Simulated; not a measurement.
How long does r²SCAN take for InOBr?

The system is a crystal of composition InOBr. A run at the r²SCAN level (6 atoms, 8×8×4 k mesh) needed 39 s, on 1 thread of an Intel Xeon Platinum 8259CL (Cascade Lake), building on an earlier run.

Cell: 6 atoms, space group Pmmn, edges of 3.660, 4.089 and 8.709 Å, angles of 90°, 21.72 Å³ per atom. Single points, run with an electronic-structure code. Settings: an 8×8×4 k mesh; no spin polarisation. Each one ran with 1 thread of an Intel Xeon Platinum 8259CL (Cascade Lake).

Method      Basis        Gap (eV)  Pressure (GPa)  Largest force (eV/Å)  Wall time  Notes
PBE-D3(BJ)  PAW, 420 eV  2.07      0.0             0.003                 2.8 min    also forces, stress, bands on a path, DOS, Bader charges, populations and fields on a grid
PBEsol      PAW, 420 eV  1.96      −1.6            0.201                 3.4 min    also forces, stress, bands on a path, DOS, Bader charges, populations and fields on a grid
r²SCAN      PAW, 500 eV  2.61      –               –                     39 s       started from an earlier run; also analysis of states

No ratio to PBE-D3(BJ) is drawn for r²SCAN, since the runs differ in settings.

The r²SCAN run was launched with:
    dft run input.yaml --threads 1 --pin off --max-ram 2560MiB --backend cpu --events-out ev --progress --plain --runs-dir out

Times are wall-clock times, each measured once on a host shared with other jobs, which makes it rough. The program was a development build of December 2026, and later builds may differ in speed. Gaps are read on the k mesh, which can miss the band edges. The results hold for the settings shown, and need not be converged.
